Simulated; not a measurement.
# The cost of calculations on CuO

CuO has 2 atoms, and is taken here as neutral and with spin multiplicity 2. A run at the CCSDT(Q)/def2-TZVPP level (95 basis functions) took 89 s, on one NVIDIA H100 GPU and 2 threads of an AMD EPYC 7R13 (Zen 3). Every run below took under five minutes.

Neighbour distances: Cu–O 1.76 Å. Single points, computed with an electronic-structure code.

| Method | Basis | Energy (hartree) | Correlation energy (hartree) | Dipole (D) | Wall time | Hardware | Notes |
| --- | --- | --- | --- | --- | --- | --- | --- |
| PBE | def2-TZVPP (95 functions) | −1715.37467 | – | – | 4.0 s | 1 × NVIDIA H100 + 2 threads, AMD EPYC 7R13 (Zen 3) | unrestricted |
| r²SCAN | def2-TZVPP (95 functions) | −1715.63941 | – | 4.44 | 4.9 s | 1 × NVIDIA H100 + 2 threads, AMD EPYC 7R13 (Zen 3) | unrestricted; also forces |
| HF | def2-TZVPP (95 functions) | −1713.76424 | – | – | 20 s | 1 thread, AMD EPYC 7R13 (Zen 3) | unrestricted |
| B3LYP | def2-TZVPP (95 functions) | −1715.73786 | – | – | 6.5 s | 1 × NVIDIA H100 + 2 threads, AMD EPYC 7R13 (Zen 3) | unrestricted |
| r²SCAN0 | def2-TZVPP (95 functions) | −1715.56888 | – | – | 7.0 s | 1 × NVIDIA H100 + 2 threads, AMD EPYC 7R13 (Zen 3) | unrestricted |
| ωB97M-V | def2-TZVPP (95 functions) | −1715.57369 | – | 4.97 | 5.5 s | 1 × NVIDIA H100 + 2 threads, AMD EPYC 7R13 (Zen 3) | unrestricted; also forces |
| B2PLYP | def2-TZVPP (95 functions) | −1715.36049 | – | – | 6.5 s | 1 × NVIDIA H100 + 2 threads, AMD EPYC 7R13 (Zen 3) | 10 frozen orbitals; unrestricted |
| MP2 | 6-31G (38 functions) | −1713.73531 | −0.34173 | – | 2.8 s | 1 thread, Arm Neoverse V1 | 10 frozen orbitals; restricted open-shell |
| RPA@PBE | def2-TZVPP (95 functions) | −1714.64673 | −0.98133 | – | 9.5 s | 1 × NVIDIA H100 + 2 threads, AMD EPYC 7R13 (Zen 3) | 10 frozen orbitals; unrestricted |
| CCSD(T) | def2-TZVPP (95 functions) | −1714.42814 | −0.66897 | – | 19 s | 1 × NVIDIA H100 + 2 threads, AMD EPYC 7R13 (Zen 3) | 10 frozen orbitals; unrestricted |
| CCSD(T) | def2-QZVPP (157 functions) | −1714.52122 | −0.71667 | – | 88 s | 1 × NVIDIA H100 + 2 threads, AMD EPYC 7R13 (Zen 3) | 10 frozen orbitals; unrestricted |
| CCSDT(Q) | def2-TZVPP (95 functions) | −1714.43027 | −0.67109 | – | 89 s | 1 × NVIDIA H100 + 2 threads, AMD EPYC 7R13 (Zen 3) | 10 frozen orbitals; unrestricted |

No ratio to PBE/def2-TZVPP is drawn for the higher levels, because of different hardware or settings or searches for a lower state. Some correlated runs don't start from the lowest Hartree–Fock determinant. ⟨S²⟩ of the unrestricted determinant reaches 1.71, against 0.75 for a pure spin state. CCSDT(Q)/def2-TZVPP lies 2.13 millihartree below CCSD(T)/def2-TZVPP. The T1 diagnostic reaches 0.049, so coupled cluster is less dependable here than usual.

The CCSDT(Q)/def2-TZVPP run was launched with `dft run in.yaml --threads 2 --pin off --events-out ev --progress --plain --max-ram 24576MiB --backend cuda --devices 0, --max-vram 18GiB`.

Times are wall-clock times, each measured once on a shared host, where other jobs can slow it. Other jobs may have used the GPU too. The program was a development build of December 2026, and later builds may differ in speed. Unless noted, its times include a search for a lower state from other starts. The results hold for the settings shown, and need not be converged.
